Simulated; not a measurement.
# How long does HSE06 take for Zn15Te17?

The system is a supercell of composition Zn15Te17 with a charge of +1 per cell. A run at the HSE06 level (32 atoms, 1×1×1 shifted k mesh) took 5.4 min, on 8 threads of an Arm Neoverse V2, building on an earlier run.

Cell: 32 atoms, edges of 10.593 Å, angles of 109.5°, 28.60 Å³ per atom. Single points with forces, computed with an electronic-structure code. Settings: a 1×1×1 shifted k mesh; spin-polarised; total moment held. Hardware for each run: 8 threads of an Arm Neoverse V2.
- LDA (plane waves to 420 eV with PAW (an earlier set)): 17 s; gap 0.27 eV, largest force 0.178 eV/Å, net moment 1.00 μB
- PBE (plane waves to 550 eV with PAW (an earlier set)): 31 s; gap 0.42 eV, largest force 0.027 eV/Å, net moment 1.00 μB
- r²SCAN (plane waves to 500 eV with PAW (an earlier set)): 36 s; gap 0.75 eV, largest force 0.062 eV/Å, net moment 1.00 μB
- HSE06 (plane waves to 420 eV with PAW (an earlier set); started from an earlier run; also populations, field gradients and analysis of states): 5.4 min; largest force 0.166 eV/Å

No ratio to PBE is drawn for r²SCAN or HSE06, since the runs differ in settings. At one k point in this cell, the results of HSE06 may be off.

The HSE06 run was launched with `dft run input.yaml --threads 8 --pin off --max-ram 18841MiB --backend cpu --events-out ev --progress --plain --runs-dir out`.

Times are wall-clock times, each measured once on a host shared with other jobs, which makes it rough. The program was a development build of December 2026, and later builds may differ in speed. With spin, its times can include a search for a lower state. Gaps lie between the cell's highest filled and lowest empty level on the k mesh. The 1×1×1 mesh is coarse, and a denser one would cost more. The results hold for the settings shown, and need not be converged.
